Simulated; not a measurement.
# CH4BF3O at 2 levels of theory: results, times and hardware

CH4BF3O (SMILES BF.OC(F)F) has 10 atoms, and is taken here as neutral and with spin multiplicity 1. A run at the r²SCAN-D4/def2-SVP level (104 basis functions) needed 2.0 s, on 2 threads of an Arm Neoverse V2.

Neighbour distances include: C–F 1.35 Å, C–O 1.35 Å, B–F 1.33 Å, O–H 0.97 Å. No bond of normal length joins CH2F2O and BH2F, which come within 1.98 Å. Single points, run with an electronic-structure code. Hardware for each run: 2 threads of an Arm Neoverse V2.
- r²SCAN-D4 (def2-SVP, 104 functions; no search from other starts): 2.0 s; energy −439.60872 hartree, HOMO–LUMO gap 7.83 eV
- HF (STO-3G, 34 functions): 0.16 s; energy −432.09295 hartree

No cost ratio is given, since the runs differ in settings.

The r²SCAN-D4/def2-SVP run was launched with `dft run input.yaml --threads 2 --pin off --max-ram 5220MiB --events-out events.jsonl --progress --plain --runs-dir runs`.

Times are wall-clock times, each measured once on a host shared with other jobs, which makes it rough. The times of the program are those of a development build of December 2026. Unless noted, its times include a search for a lower state from other starts. Results belong to these settings; their convergence is not shown here.
